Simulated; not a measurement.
# The cost of calculations on NaB2GeH3

NaB2GeH3 (SMILES B[BH][Ge][Na]) has 7 atoms, and is taken here as neutral and with spin multiplicity 3, which need not be its ground state. A run at the r²SCAN-D4/def2-SVP level (90 basis functions) needed 4.2 s, on 2 threads of an Arm Neoverse V1. Every run below took under ten seconds.

Neighbour distances: Na–Ge 2.77 Å, B–Ge 1.99 Å, B–B 1.60 Å, B–H 1.19 Å. Single points, computed with an electronic-structure code. Settings: unrestricted. Each run used 2 threads of an Arm Neoverse V1.

| Method | Basis | Energy (hartree) | Wall time | Notes |
| --- | --- | --- | --- | --- |
| r²SCAN-D4 | def2-SVP (90 functions) | −2290.27929 | 4.2 s | no search from other starts |
| HF | STO-3G (40 functions) | −2261.97751 | 0.26 s |  |

No ratio is drawn from the two times, since the runs differ in settings.

The r²SCAN-D4/def2-SVP run was launched with `dft run input.yaml --threads 2 --pin off --max-ram 4350MiB --events-out events.jsonl --progress --plain --runs-dir runs`.

Each time is the wall time of a single run on a host shared with other jobs, which makes it rough. The times of the program are those of a development build of December 2026. Unless noted, its times include a search for a lower state from other starts. Results belong to these settings; their convergence is not shown here.
